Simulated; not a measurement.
# Ta24O61 at 3 levels of theory: results, times and hardware

The system is a supercell of composition Ta24O61 with a charge of −2 per cell. A run at the HSE06 level (85 atoms, 1×1×1 k mesh) took 17 s, on one NVIDIA H100 GPU and 4 threads of an AMD EPYC 7R13 (Zen 3), building on an earlier run. Every run below took under a minute.

Cell: 85 atoms, edges of 13.272, 13.272 and 10.709 Å, angles of 90°, 90° and 50.9°, 17.22 Å³ per atom. Single points with forces, run with an electronic-structure code. Settings: a 1×1×1 k mesh; no spin polarisation. Each one ran with one NVIDIA H100 GPU and 4 threads of an AMD EPYC 7R13 (Zen 3).
- PBEsol (plane waves to 420 eV with PAW (an earlier set); started from an earlier run): 4.7 s; gap 2.56 eV, largest force 0.035 eV/Å
- r²SCAN (plane waves to 500 eV with PAW (an earlier set)): 6.8 s; gap 3.00 eV, largest force 0.183 eV/Å
- HSE06 (plane waves to 420 eV with PAW (an earlier set); started from an earlier run; also populations and analysis of states): 17 s; gap 4.01 eV, largest force 0.396 eV/Å

No ratio to PBEsol is drawn for r²SCAN or HSE06, since the runs differ in settings. The gap is 1.45 eV wider with HSE06 than with PBEsol.

Each time is the wall time of a single run on a host shared with other jobs, which makes it rough. Other jobs may have used the GPU too. The program was a development build of December 2026, and later builds may differ in speed. Gaps lie between the cell's highest filled and lowest empty level on the k mesh. Results belong to these settings; their convergence is not shown here.
